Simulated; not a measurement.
Si4C at 2 levels of theory: results, times and hardware

The system is a crystal of composition Si4C. A run at the r²SCAN level (10 atoms, 12×12×12 k mesh) finished in 1.7 min, on 1 thread of an Intel Xeon at 2.7 GHz.

Cell: 10 atoms, space group I4_1/amd, edges of 13.011 Å, angles of 164.4°, 164.4° and 22.2°, 15.95 Å³ per atom. Single points with forces and stress, run with an electronic-structure code. Settings: a 12×12×12 k mesh; no spin polarisation. Each one ran with 1 thread of an Intel Xeon at 2.7 GHz.

Method  Basis        Gap (eV)  Pressure (GPa)  Largest force (eV/Å)  Wall time  Notes
PBE     PAW, 420 eV  none      0.0             0.000                 5.9 min    also bands on a path, DOS, Bader charges, populations and fields on a grid
r²SCAN  PAW, 500 eV  none      −1.6            0.193                 1.7 min

No cost ratio is given, since the runs differ in settings.

The r²SCAN run was launched with:
    dft run input.yaml --threads 1 --pin off --max-ram 2560MiB --backend cpu --events-out ev --progress --plain --runs-dir out

Each time is the wall time of a single run on a host shared with other jobs, which makes it rough. The program was a development build of December 2026, and later builds may differ in speed. The results hold for the settings shown, and need not be converged.
